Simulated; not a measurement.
# How long does CCSD(T) take for C6H16Sn2?

C6H16Sn2 has 24 atoms, and is taken here as neutral and with spin multiplicity 1. A run at the CCSD(T)/def2-TZVP level (382 basis functions) took 47 s, on one NVIDIA H100 GPU and 2 threads of an AMD EPYC 7R13 (Zen 3), building on an earlier run.

Neighbour distances: Sn–Sn 3.15 Å, Sn–C 2.18 to 2.21 Å, C–H 1.11 Å. Single points, computed with an electronic-structure code. Settings: no search from other starts. Each run used one NVIDIA H100 GPU and 2 threads of an AMD EPYC 7R13 (Zen 3).

| Method | Basis | Energy (hartree) | Correlation energy (hartree) | HOMO–LUMO gap (eV) | Wall time | Notes |
| --- | --- | --- | --- | --- | --- | --- |
| BLYP-D4 | def2-TZVP (382 functions) | −666.72087 | – | 4.68 | 7.5 s | core potential; started from an earlier run |
| PBE-D4 | def2-TZVP (382 functions) | −666.61050 | – | 4.83 | 8.5 s | core potential; started from an earlier run |
| B97M-V | def2-TZVP (382 functions) | −666.94454 | – | 5.14 | 10 s | core potential; started from an earlier run |
| r²SCAN-D4 | def2-TZVP (382 functions) | −666.95730 | – | 5.44 | 36 s | core potential; started from an earlier run; also forces |
| HF | STO-3G (100 functions) | −12160.45198 | – | 16.34 | 4.9 s |  |
| B3LYP-D4 | def2-TZVP (382 functions) | −667.13487 | – | 6.15 | 12 s | core potential; started from an earlier run; also forces |
| PBE0-D4 | def2-TZVP (382 functions) | −666.67290 | – | 6.68 | 12 s | core potential; started from an earlier run |
| RPA@PBE | def2-TZVP (382 functions) | −665.83984 | −2.66215 | – | 8.0 s | 14 frozen orbitals; core potential; started from an earlier run |
| CCSD(T) | def2-TZVP (382 functions) | −665.09857 | −1.82544 | – | 47 s | 14 frozen orbitals; core potential; started from an earlier run |

No ratio to PBE-D4/def2-TZVP is drawn for the higher levels, because of different settings or a start from an earlier run.

The CCSD(T)/def2-TZVP run was launched with `dft run in.yaml --threads 2 --pin off --events-out ev --progress --plain --max-ram 32768MiB --backend cuda --devices 0, --max-vram 18GiB`.

Each time is the wall time of a single run on a shared host, where other jobs can slow it. Other jobs may have used the GPU too. The times of the program are those of a development build of December 2026. Results belong to these settings; their convergence is not shown here.
